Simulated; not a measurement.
# How long does CCSD(T) take for La2O3?

La2O3 has 5 atoms, and is taken here with a charge of −1 and with spin multiplicity 2. A run at the CCSD(T)/def2-SVPD level (139 basis functions) finished in 4.9 min, on 4 threads of an Intel Xeon at 2.5 GHz, building on an earlier run.

Neighbour distances: La–La 3.41 Å, La–O 2.17 to 2.38 Å, O–O 1.46 Å. Single points, computed with an electronic-structure code. Settings: unrestricted; no search from other starts; core potential; started from an earlier run. Each one ran with 4 threads of an Intel Xeon at 2.5 GHz.

| Method | Basis | Energy (hartree) | Correlation energy (hartree) | Wall time | Notes |
| --- | --- | --- | --- | --- | --- |
| PBE-D4 | def2-TZVPD (206 functions) | −288.88667 | – | 16 s | also forces |
| r²SCAN-D4 | def2-TZVPD (206 functions) | −288.98242 | – | 57 s |  |
| B3LYP-D4 | def2-TZVPD (206 functions) | −289.08387 | – | 19 s |  |
| PBE0-D4 | def2-TZVPD (206 functions) | −288.81002 | – | 37 s |  |
| ωB97X-V | def2-TZVPD (206 functions) | −288.90764 | – | 2.3 min |  |
| MP2 | def2-TZVPD (206 functions) | −288.24397 | −1.16175 | 18 s | 3 frozen orbitals |
| CCSD(T) | def2-SVPD (139 functions) | −287.82831 | −1.01059 | 4.9 min | 3 frozen orbitals |

No ratio to PBE-D4/def2-TZVPD is drawn for the higher levels, since the runs differ in settings. The highest filled level lies above zero in at least one run, where the extra charge is then held only by the finite basis. ⟨S²⟩ of the unrestricted determinant reaches 1.59, against 0.75 for a pure spin state. The T1 diagnostic reaches 0.064, so coupled cluster is less dependable here than usual.

The CCSD(T)/def2-SVPD run was launched with `dft run in.yaml --threads 4 --pin off --events-out ev --progress --plain --max-ram 4787MiB`.

Times are wall-clock times, each measured once on a host shared with other jobs, which makes it rough. The times of the program are those of a development build of December 2026. The results hold for the settings shown, and need not be converged.
